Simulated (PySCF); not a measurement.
# C3H7F3O2Si at 2 levels of theory: results, times and hardware

C3H7F3O2Si (SMILES CO[SiH](OC)C(F)(F)F) has 16 atoms, and is taken here as neutral and with spin multiplicity 1. An NMR calculation at the PBE0/pcSseg-1 level (195 basis functions) took 25 s in PySCF, on 1 thread of an Arm Neoverse V2. Every run below took under a minute.

Neighbour distances include: Si–O 1.64 to 1.65 Å, Si–C 1.92 Å, C–F 1.34 to 1.35 Å, C–O 1.40 Å. NMR calculations, run with PySCF 2.14.0 (with in-house routines). Settings: pcSseg-1 (195 functions); density fitting. Each run used 1 thread of an Arm Neoverse V2.
- CAM-B3LYP: 34 s; mean C shielding 103.3 ppm, mean H shielding 27.48 ppm, HOMO–LUMO gap 11.74 eV
- PBE0 (also field gradients): 25 s; mean C shielding 106.0 ppm, mean H shielding 27.42 ppm, HOMO–LUMO gap 9.26 eV

No ratio is drawn from the two times, since the runs differ in settings.

Each time is the wall time of a single run on a host shared with other jobs, which makes it rough. Results belong to these settings; their convergence is not shown here.
